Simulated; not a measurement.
# Ga2H4O2F2 at 3 levels of theory: results, times and hardware

Ga2H4O2F2 has 10 atoms, and is taken here as neutral and with spin multiplicity 1. A run at the CCSD(T)/def2-SVP level (140 basis functions) took 69 s, on 2 threads of an Arm Neoverse V1. Every run below took under five minutes.

Neighbour distances include: Ga–Ga 2.94 Å, Ga–F 1.75 Å, Ga–O 1.90 to 1.98 Å, Ga–H 1.56 Å. Single points, run with an electronic-structure code. Each run used 2 threads of an Arm Neoverse V1.
- MP2 (def2-TZVPP, 276 functions; 22 frozen orbitals): 13 s; energy −4199.25956 hartree, correlation energy −1.45067 hartree
- CCSD(T) (def2-SVP, 140 functions; 22 frozen orbitals): 69 s; energy −4198.07967 hartree, correlation energy −1.21118 hartree

No ratio is drawn from the two times, since the runs differ in settings.

Another geometry was used too. Neighbour distances include: Ga–Ga 2.88 Å, Ga–F 1.73 Å, Ga–O 1.88 to 1.97 Å, Ga–H 1.53 Å. Single point, computed with an electronic-structure code. Settings: def2-SVP (140 functions); no search from other starts. r²SCAN-D4 took 4.2 s on 2 threads of an Arm Neoverse V1. Result: energy −4201.51031 hartree, HOMO–LUMO gap 6.53 eV.

The CCSD(T)/def2-SVP run was launched with `dft run input.yaml --threads 2 --pin off --max-ram 6090MiB --events-out events.jsonl --progress --plain --runs-dir runs`.

Times are wall-clock times, each measured once on a host shared with other jobs, which makes it rough. The program was a development build of December 2026, and later builds may differ in speed. Unless noted, its times include a search for a lower state from other starts. The results hold for the settings shown, and need not be converged.
